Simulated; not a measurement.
The cost of calculations on K2AgInBr6

The system is a crystal of composition K2AgInBr6. A run at the r²SCAN level (10 atoms, 4×4×4 k mesh) finished in 66 s, on 2 threads of an Arm Neoverse N1. Every run below took under five minutes.

Cell: 10 atoms, space group Fm-3m, edges of 7.841 Å, angles of 60°, 34.09 Å³ per atom. Single points with forces, stress, Bader charges and fields on a grid, run with an electronic-structure code. Settings: plane waves to 500 eV with PAW; a 4×4×4 k mesh; no spin polarisation. Each one ran with 2 threads of an Arm Neoverse N1.

Method  Gap (eV)  Pressure (GPa)  Largest force (eV/Å)  Wall time
PBE     0.17      −0.1            0.000                 59 s
r²SCAN  0.68      −1.1            0.132                 66 s

No cost ratio is given, since the runs differ in settings. The gap is 0.51 eV wider with r²SCAN than with PBE.

The r²SCAN run was launched with:
    dft run input.yaml --threads 2 --pin off --max-ram 4096MiB --backend cpu --events-out ev --progress --plain --runs-dir out

Times are wall-clock times, each measured once on a host shared with other jobs, which makes it rough. The times of the program are those of a development build of December 2026. Gaps are read on the k mesh, which can miss the band edges. The results hold for the settings shown, and need not be converged.
